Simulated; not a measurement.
# What r²SCAN and PBE0 cost for C5H9F

C5H9F (SMILES FC1CCCC1) has 15 atoms, and is taken here as neutral and with spin multiplicity 3, which need not be its ground state. A run at the PBE0/def2-SVPD level (195 basis functions) took 72 s, on 2 threads of an Intel Xeon at 2.5 GHz (Skylake/Cascade Lake).

Neighbour distances: C–F 1.41 Å, C–C 1.53 to 1.56 Å, C–H 1.09 to 1.10 Å. Single point, run with an electronic-structure code. Settings: def2-SVPD (195 functions); unrestricted. PBE0 took 72 s on 2 threads of an Intel Xeon at 2.5 GHz (Skylake/Cascade Lake). Result: energy −294.96102 hartree.

Another geometry was used too. Neighbour distances: C–F 1.38 Å, C–C 1.52 to 1.54 Å, C–H 1.09 to 1.10 Å. Single point, computed with an electronic-structure code. Settings: def2-SVP (129 functions); unrestricted; no search from other starts. r²SCAN-D4 took 11 s on 2 threads of an Intel Xeon at 2.5 GHz (Skylake/Cascade Lake). Result: energy −295.10296 hartree.

The PBE0/def2-SVPD run was launched with `dft run input.yaml --threads 2 --pin off --max-ram 4350MiB --events-out events.jsonl --progress --plain --runs-dir runs`.

Times are wall-clock times, each measured once on a shared host, where other jobs can slow it. The program was a development build of December 2026, and later builds may differ in speed. Unless noted, its times include a search for a lower state from other starts. The results hold for the settings shown, and need not be converged.
